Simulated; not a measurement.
Timings for CH2BP: r²SCAN and PBE0

CH2BP (SMILES B1C=P1) has 5 atoms, and is taken here as neutral and with spin multiplicity 3, which need not be its ground state. A run at the PBE0/def2-TZVPD level (135 basis functions) took 13 s, on 1 thread of an AMD EPYC (Zen 3).

Neighbour distances include: C–P 1.71 Å, B–P 1.86 Å, B–C 1.46 Å, C–H 1.09 Å. Single point, computed with an electronic-structure code. Settings: def2-TZVPD (135 functions); unrestricted. PBE0 took 13 s on 1 thread of an AMD EPYC (Zen 3). Result: energy −405.18328 hartree.

Another geometry was used too. Neighbour distances include: C–P 1.72 Å, B–P 1.85 Å, B–C 1.46 Å, C–H 1.07 Å. Single point, run with an electronic-structure code. Settings: def2-SVP (56 functions); unrestricted; no search from other starts. r²SCAN-D4 took 4.5 s on 1 thread of an AMD EPYC (Zen 3). Result: energy −405.13889 hartree.

The PBE0/def2-TZVPD run was launched with:
    dft run input.yaml --threads 1 --pin off --max-ram 2610MiB --events-out events.jsonl --progress --plain --runs-dir runs

Times are wall-clock times, each measured once on a host shared with other jobs, which makes it rough. The times of the program are those of a development build of December 2026. Unless noted, its times include a search for a lower state from other starts. The results hold for the settings shown, and need not be converged.
